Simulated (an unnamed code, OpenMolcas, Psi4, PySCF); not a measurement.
Timings for SnCl2: PBE and more

SnCl2 (SMILES [Cl][Sn][Cl]) has 3 atoms, and is taken here as neutral and with spin multiplicity 3, which need not be its ground state.

Neighbour distances: Sn–Cl 2.36 Å. Single points, computed with the unnamed code. Settings: def2-SVP (62 functions); unrestricted; core potential. Hardware for each run: 1 thread of an Arm Neoverse V1.

Method    Energy (hartree)  Correlation energy (hartree)  Wall time  Notes
BLYP      −1134.35176       –                             21 s
PBE       −1134.03364       –                             20 s
r²SCAN    −1134.43909       –                             74 s
HF        −1132.08600       –                             1.9 s
B3LYP     −1134.50850       –                             9.9 s
HSE06     −1134.09998       –                             10 s
ωB97M-V   −1134.32148       –                             88 s
PBE-QIDH  −1133.63227       –                             12 s       14 frozen orbitals
MP2       −1132.41606       −0.33006                      2.0 s      14 frozen orbitals
RPA@PBE   −1132.60827       −0.56573                      29 s       14 frozen orbitals
CCSD(T)   −1132.45671       −0.37071                      9.0 s      14 frozen orbitals

No ratio to PBE is drawn for the higher levels, because of different settings or searches for a lower state. MP2 gives 89 % of the correlation energy of CCSD(T).

The geometry is the same as above. Single points, computed with PySCF 2.14.0. Settings: STO-3G (45 functions); unrestricted.

Method   Energy (hartree)  Correlation energy (hartree)  Dipole (D)  Notes
PBE      −6874.70992       –                             3.94
r²SCAN   −6875.90795       –                             4.49
HF       −6872.53626       –                             5.88
B3LYP    −6875.71040       –                             4.31
B2PLYP   −6874.93977       –                             –           28 frozen orbitals
MP2      −6872.55456       −0.01830                      –           28 frozen orbitals
CISD     −6872.56200       −0.02573                      –           28 frozen orbitals
CCSD(T)  −6872.56290       −0.02664                      –           28 frozen orbitals
CCSDT    −6872.56317       −0.02691                      –           28 frozen orbitals

No ratio to PBE is drawn for the higher levels, because of a very short run. CCSDT lies 0.27 millihartree below CCSD(T).

The geometry is the same as above. Single points, computed with OpenMolcas 26.06. Settings: def2-SVP (62 functions); core potential. Each one ran with 1 thread of an Intel Xeon at 2.5 GHz (Skylake/Cascade Lake).

Method   Energy (hartree)  Dipole (D)  Notes
PBE      −1134.03364       2.03        unrestricted
r²SCAN   −1134.43903       2.50        unrestricted
HF       −1132.08600       3.74        unrestricted
B3LYP    −1134.50850       2.26        unrestricted
CCSD(T)  −1132.45663       –           14 frozen orbitals; restricted open-shell

The geometry is the same as above. Single points, run with Psi4 1.11. Settings: def2-SVP (62 functions); unrestricted; core potential.

Method      Energy (hartree)  Correlation energy (hartree)  Dipole (D)  Notes
TPSSh       −1134.37000       –                             2.49        also forces
DSD-PBEP86  −1133.26667       –                             –           14 frozen orbitals; density fitting for correlation
MP3         −1132.44320       −0.35721                      –           14 frozen orbitals

No ratio to TPSSh is drawn for DSD-PBEP86 or MP3, since the runs differ in hardware and settings.

The CCSDT/STO-3G run was launched with:
    OMP_NUM_THREADS=1 python run.py

Times are wall-clock times, each measured once on a host shared with other jobs, which makes it rough. The times of the unnamed code are those of a development build of December 2026. Unless noted, its times include a search for a lower state from other starts. The results hold for the settings shown, and need not be converged.
